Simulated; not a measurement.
# C4H5BOS at 3 levels of theory: results, times and hardware

C4H5BOS (SMILES Bc1cc(S)co1) has 12 atoms, and is taken here as neutral and with spin multiplicity 1. A run at the CCSD(T)/def2-SVP level (127 basis functions) finished in 17 s, on 2 threads of an Intel Xeon Platinum 8488C (Sapphire Rapids). Every run below took under a minute.

Neighbour distances include: C–S 1.76 Å, C–O 1.33 to 1.39 Å, C–C 1.38 to 1.42 Å, B–C 1.51 Å. Single points, computed with an electronic-structure code. Hardware for each run: 2 threads of an Intel Xeon Platinum 8488C (Sapphire Rapids).

| Method | Basis | Energy (hartree) | Correlation energy (hartree) | Wall time | Notes |
| --- | --- | --- | --- | --- | --- |
| MP2 | def2-TZVPP (298 functions) | −652.65819 | −1.13357 | 9.9 s | 11 frozen orbitals |
| CCSD(T) | def2-SVP (127 functions) | −652.09810 | −0.99947 | 17 s | 11 frozen orbitals |

No ratio is drawn from the two times, since the runs differ in settings.

Another geometry was used too. Neighbour distances include: C–S 1.76 Å, C–O 1.33 to 1.36 Å, C–C 1.38 to 1.41 Å, B–C 1.52 Å. Single point, computed with an electronic-structure code. Settings: def2-SVP (127 functions); no search from other starts. r²SCAN-D4 took 1.9 s on 2 threads of an Intel Xeon Platinum 8488C (Sapphire Rapids). Result: energy −653.17217 hartree, HOMO–LUMO gap 3.07 eV.

The CCSD(T)/def2-SVP run was launched with `dft run input.yaml --threads 2 --pin off --max-ram 5220MiB --events-out events.jsonl --progress --plain --runs-dir runs`.

Each time is the wall time of a single run on a host shared with other jobs, which makes it rough. The times of the program are those of a development build of December 2026. Unless noted, its times include a search for a lower state from other starts. Results belong to these settings; their convergence is not shown here.
